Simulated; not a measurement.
# How long does CCSD(T) take for CH7B3FN3O?

CH7B3FN3O (SMILES CON1BNB(F)NB1) has 16 atoms, and is taken here as neutral and with spin multiplicity 1. A run at the CCSD(T)/def2-SVP level (161 basis functions) needed 4.6 min, on 2 threads of an AMD EPYC (Zen 3).

Neighbour distances include: N–O 1.42 Å, C–O 1.42 Å, B–F 1.35 Å, B–N 1.43 to 1.44 Å. Single points, run with an electronic-structure code. Each run used 2 threads of an AMD EPYC (Zen 3).

| Method | Basis | Energy (hartree) | Correlation energy (hartree) | Wall time | Notes |
| --- | --- | --- | --- | --- | --- |
| MP2 | def2-TZVPP (377 functions) | −455.62945 | −1.54853 | 49 s | 9 frozen orbitals |
| CCSD(T) | def2-SVP (161 functions) | −454.88927 | −1.33533 | 4.6 min | 9 frozen orbitals |

No cost ratio is given, since the runs differ in settings.

Another geometry was used too. Neighbour distances include: N–O 1.42 Å, C–O 1.41 Å, B–F 1.34 Å, B–N 1.41 to 1.42 Å. Single point, computed with an electronic-structure code. Settings: def2-SVP (161 functions); no search from other starts. r²SCAN-D4 took 8.1 s on 2 threads of an AMD EPYC (Zen 3). Result: energy −455.85358 hartree, HOMO–LUMO gap 6.08 eV.

The CCSD(T)/def2-SVP run was launched with `dft run input.yaml --threads 2 --pin off --max-ram 5220MiB --events-out events.jsonl --progress --plain --runs-dir runs`.

Each time is the wall time of a single run on a host shared with other jobs, which makes it rough. The program was a development build of December 2026, and later builds may differ in speed. Unless noted, its times include a search for a lower state from other starts. The results hold for the settings shown, and need not be converged.
